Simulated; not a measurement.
# The cost of calculations on Sb3P

Sb3P has 4 atoms, and is taken here with a charge of +1 and with spin multiplicity 2. A run at the CCSD(T)/def2-SVP level (96 basis functions) took 26 s, on 2 threads of an Arm Neoverse V1, building on an earlier run. Every run below took under a minute.

Neighbour distances: Sb–Sb 2.82 Å, Sb–P 2.57 Å. Single points, computed with an electronic-structure code. Settings: unrestricted; no search from other starts; core potential; started from an earlier run. Each one ran with 2 threads of an Arm Neoverse V1.
- PBE-D4 (def2-TZVP, 187 functions): 16 s; energy −1061.81869 hartree
- r²SCAN-D4 (def2-TZVP, 187 functions): 44 s; energy −1062.21911 hartree
- PBE0-D4 (def2-TZVP, 187 functions): 33 s; energy −1061.86182 hartree
- CCSD(T) (def2-SVP, 96 functions; 17 frozen orbitals): 26 s; energy −1058.68805 hartree, correlation energy −0.48171 hartree

No ratio to PBE-D4/def2-TZVP is drawn for r²SCAN-D4/def2-TZVP, PBE0-D4/def2-TZVP or CCSD(T)/def2-SVP, because of different settings or a start from an earlier run.

The CCSD(T)/def2-SVP run was launched with `dft run in.yaml --threads 2 --pin off --events-out ev --progress --plain --max-ram 4352MiB`.

Times are wall-clock times, each measured once on a host shared with other jobs, which makes it rough. The program was a development build of December 2026, and later builds may differ in speed. The results hold for the settings shown, and need not be converged.
